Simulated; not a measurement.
# The cost of calculations on CHSi3

CHSi3 (SMILES [H+].[Si-]#C[Si]#[Si-]) has 5 atoms, and is taken here with a charge of −1 and with spin multiplicity 1. A run at the r²SCAN-D4/def2-SVPD level (100 basis functions) finished in 1.7 s, on 1 thread of an Intel Xeon Platinum 8488C (Sapphire Rapids). Every run below took under ten seconds.

Neighbour distances: Si–Si 2.16 Å, Si–C 1.75 to 1.78 Å. No bond of normal length joins CSi3 and H, which come within 2.39 Å. Single points, run with an electronic-structure code. Hardware for each run: 1 thread of an Intel Xeon Platinum 8488C (Sapphire Rapids).
- r²SCAN-D4 (def2-SVPD, 100 functions; no search from other starts): 1.7 s; energy −906.61897 hartree, HOMO–LUMO gap 0.95 eV
- HF (STO-3G, 33 functions): 0.30 s; energy −894.15296 hartree

No ratio is drawn from the two times, since the runs differ in settings.

The r²SCAN-D4/def2-SVPD run was launched with `dft run input.yaml --threads 1 --pin off --max-ram 2610MiB --events-out events.jsonl --progress --plain --runs-dir runs`.

Each time is the wall time of a single run on a host shared with other jobs, which makes it rough. The times of the program are those of a development build of December 2026. Unless noted, its times include a search for a lower state from other starts. The results hold for the settings shown, and need not be converged.
